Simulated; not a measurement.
# What PBEsol and r²SCAN cost for V2Ge

The system is a crystal of composition V2Ge. A relaxation of cell and atoms at the r²SCAN level (3 atoms, 6×6×4 k mesh) finished in 46 s, on 1 thread of an Arm Neoverse V1. Every run below took under a minute.

Starting cell: 3 atoms, space group P-3m1, edges of 3.161, 3.161 and 5.023 Å, angles of 90°, 90° and 120°, 14.49 Å³ per atom. Relaxation of cell and atoms, run with an electronic-structure code. Settings: plane waves to 500 eV with PAW; a 6×6×4 k mesh; no spin polarisation. r²SCAN took 46 s on 1 thread of an Arm Neoverse V1. Result: relaxed volume 14.52 Å³/atom, no gap.

Starting cell: 3 atoms, space group P-3m1, edges of 3.146, 3.146 and 5.001 Å, angles of 90°, 90° and 120°, 14.29 Å³ per atom. Relaxation of cell and atoms, run with an electronic-structure code. Settings: plane waves to 420 eV with PAW; a 6×6×4 k mesh; no spin polarisation. PBEsol took 17 s on 1 thread of an Arm Neoverse V2. Result: relaxed volume 14.22 Å³/atom, no gap.

The r²SCAN run was launched with `dft run input.yaml --threads 1 --pin off --max-ram 2560MiB --backend cpu --events-out ev --progress --plain --runs-dir out`.

Times are wall-clock times, each measured once on a host shared with other jobs, which makes it rough. The times of the program are those of a development build of December 2026. Results belong to these settings; their convergence is not shown here.
